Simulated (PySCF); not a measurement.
# CeH14O7 at 4 levels of theory: results, times and hardware

CeH14O7 has 22 atoms, and is taken here with a charge of +3 and with spin multiplicity 1. A run at the CAM-B3LYP level (201 basis functions) finished in 38 s in PySCF, on 4 threads of an Intel Xeon Platinum 8259CL (Cascade Lake), building on an earlier run. Every run below took under a minute.

Neighbour distances: Ce–O 2.52 to 2.57 Å, O–H 0.98 to 0.99 Å. Single points with forces, run with PySCF 2.14.0. Settings: Ce lcecp-1-SVP with ECP47, O def2-SVP, H def2-SVP (201 functions); density fitting; one f electron in the core, outside the multiplicity; started from an earlier run. Hardware for each run: 4 threads of an Intel Xeon Platinum 8259CL (Cascade Lake).
- revPBE: 29 s; energy −565.92834 hartree, HOMO–LUMO gap 4.99 eV
- CAM-B3LYP: 38 s; energy −565.86550 hartree, HOMO–LUMO gap 10.39 eV
- TPSSh: 46 s; energy −566.04609 hartree, HOMO–LUMO gap 6.39 eV
- ωB97X: 36 s; energy −565.95772 hartree, HOMO–LUMO gap 12.43 eV

No ratio to revPBE is drawn for CAM-B3LYP, TPSSh or ωB97X, because of a start from an earlier run.

The CAM-B3LYP run was launched with `OMP_NUM_THREADS=4 python run.py`.

Times are wall-clock times, each measured once on a shared host, where other jobs can slow it. Results belong to these settings; their convergence is not shown here.
